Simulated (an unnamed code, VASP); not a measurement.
What r²SCAN cost for RbCd

The system is a crystal of composition RbCd. A relaxation of cell and atoms at the r²SCAN level (4 atoms, 10×10×10 k mesh) finished in 3.4 min in the unnamed code, on 1 thread of an Arm Neoverse V1.

Starting cell: 4 atoms, space group Fd-3m, edges of 5.576 Å, angles of 60°, 30.65 Å³ per atom. Relaxation of cell and atoms, computed with the unnamed code. Further output: fields on a grid. Settings: plane waves to 500 eV with PAW; a 10×10×10 k mesh; no spin polarisation. r²SCAN took 3.4 min on 1 thread of an Arm Neoverse V1. Result: relaxed volume 38.78 Å³/atom, no gap.

Starting cell: 4 atoms, space group Fd-3m, edges of 6.700 Å, angles of 60°, 53.17 Å³ per atom. Relaxation of cell and atoms, computed with VASP 6.6.1. Settings: plane waves to 600 eV with PAW (Cd, Rb_sv); a 7×7×7 k mesh; no spin polarisation; PBE with 1 MPI rank on an Intel Xeon Platinum 8488C (Sapphire Rapids). Result: relaxed volume 42.30 Å³/atom, no gap.

The r²SCAN run was launched with:
    dft run input.yaml --threads 1 --pin off --max-ram 2560MiB --backend cpu --events-out ev --progress --plain --runs-dir out

Each time is the wall time of a single run on a shared host, where other jobs can slow it. The unnamed code was a development build of December 2026, and later builds may differ in speed. Results belong to these settings; their convergence is not shown here.
